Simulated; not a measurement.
# Timings for GeSi2H5: HF and r²SCAN

GeSi2H5 has 8 atoms, and is taken here with a charge of +1 and with spin multiplicity 1. A run at the r²SCAN-D4/def2-SVP level (93 basis functions) took 1.6 s, on 2 threads of an Intel Xeon Platinum 8259CL (Cascade Lake). Every run below took under ten seconds.

Neighbour distances: Ge–Si 2.49 Å, Ge–H 1.66 Å, Si–H 1.48 to 1.61 Å. No bond of normal length joins GeSiH3 and SiH2, which come within 2.06 Å. Single points, run with an electronic-structure code. Hardware for each run: 2 threads of an Intel Xeon Platinum 8259CL (Cascade Lake).
- r²SCAN-D4 (def2-SVP, 93 functions; no search from other starts): 1.6 s; energy −2658.06946 hartree, HOMO–LUMO gap 1.60 eV
- HF (STO-3G, 41 functions): 0.28 s; energy −2625.52274 hartree

No cost ratio is given, since the runs differ in settings.

The r²SCAN-D4/def2-SVP run was launched with `dft run input.yaml --threads 2 --pin off --max-ram 4350MiB --events-out events.jsonl --progress --plain --runs-dir runs`.

Times are wall-clock times, each measured once on a host shared with other jobs, which makes it rough. The program was a development build of December 2026, and later builds may differ in speed. Unless noted, its times include a search for a lower state from other starts. Results belong to these settings; their convergence is not shown here.
